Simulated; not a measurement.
# The cost of calculations on Ru3Al2

Ru3Al2 has 5 atoms, and is taken here with a charge of +1 and with spin multiplicity 2. A run at the PBE0-D4/def2-TZVP level (194 basis functions) needed 64 s, on 4 threads of an Arm Neoverse V1. Every run below took under five minutes.

Neighbour distances: Ru–Ru 2.26 to 3.59 Å, Ru–Al 2.45 to 2.55 Å. Single points, run with an electronic-structure code. Settings: def2-TZVP (194 functions); unrestricted; no search from other starts; core potential. Each run used 4 threads of an Arm Neoverse V1.
- PBE-D4 (started from an earlier run): 30 s; energy −769.25640 hartree
- r²SCAN-D4 (started from an earlier run): 66 s; energy −769.46310 hartree
- PBE0-D4: 64 s; energy −769.09856 hartree

No ratio to PBE-D4 is drawn for r²SCAN-D4 or PBE0-D4, because of different settings or a start from an earlier run. ⟨S²⟩ of the unrestricted determinant reaches 2.67, against 0.75 for a pure spin state.

The PBE0-D4 run was launched with `dft run in.yaml --threads 4 --pin off --events-out ev --progress --plain --max-ram 4787MiB`.

Times are wall-clock times, each measured once on a host shared with other jobs, which makes it rough. The program was a development build of December 2026, and later builds may differ in speed. Results belong to these settings; their convergence is not shown here.
